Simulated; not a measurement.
Timings for Ca2AgSi3: PBE and r²SCAN

The system is a crystal of composition Ca2AgSi3. A run at the r²SCAN level (6 atoms, 8×8×6 k mesh) took 1.7 min, on 1 thread of an Arm Neoverse V1. Every run below took under five minutes.

Cell: 6 atoms, space group Pmm2, edges of 4.185, 4.322 and 7.222 Å, angles of 90°, 21.77 Å³ per atom. Single points with forces and stress, computed with an electronic-structure code. Settings: an 8×8×6 k mesh; no spin polarisation. Each one ran with 1 thread of an Arm Neoverse V1.

Method  Basis        Gap (eV)  Pressure (GPa)  Largest force (eV/Å)  Wall time  Notes
PBE     PAW, 420 eV  none      0.0             0.003                 4.7 min    also bands on a path, DOS, Bader charges, populations and fields on a grid
r²SCAN  PAW, 500 eV  none      −0.9            0.079                 1.7 min

No cost ratio is given, since the runs differ in settings.

The r²SCAN run was launched with:
    dft run input.yaml --threads 1 --pin off --max-ram 2560MiB --backend cpu --events-out ev --progress --plain --runs-dir out

Times are wall-clock times, each measured once on a shared host, where other jobs can slow it. The times of the program are those of a development build of December 2026. The results hold for the settings shown, and need not be converged.
